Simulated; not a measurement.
# TaMnP: results and run times by method

The system is a crystal of composition TaMnP. A relaxation of cell and atoms at the r²SCAN level (12 atoms, 6×10×6 k mesh) needed 5.7 min, on 8 threads of an Arm Neoverse V2, building on an earlier run.

Starting cell: 12 atoms, space group Pnma, edges of 6.216, 3.485 and 7.331 Å, angles of 90°, 13.23 Å³ per atom. Relaxation of cell and atoms, computed with an electronic-structure code. Further output: populations. Settings: plane waves to 500 eV with PAW; a 6×10×6 k mesh; spin-polarised; started from an earlier run. r²SCAN took 5.7 min on 8 threads of an Arm Neoverse V2. Result: relaxed volume 13.24 Å³/atom, no gap.

Starting cell: 12 atoms, space group Pnma, edges of 6.095, 3.626 and 7.072 Å, angles of 90°, 13.02 Å³ per atom. Relaxation of cell and atoms, run with an electronic-structure code. Further output: populations. Settings: plane waves to 420 eV with PAW; a 6×10×6 k mesh; spin-polarised; started from an earlier run. PBE took 17 min on 4 threads of an Arm Neoverse V1. Result: relaxed volume 12.98 Å³/atom, no gap.

The r²SCAN run was launched with `dft run input.yaml --threads 8 --pin off --max-ram 22528MiB --backend cpu --events-out ev --progress --plain --runs-dir out`.

Times are wall-clock times, each measured once on a host shared with other jobs, which makes it rough. The program was a development build of December 2026, and later builds may differ in speed. With spin, its times can include a search for a lower state. Results belong to these settings; their convergence is not shown here.
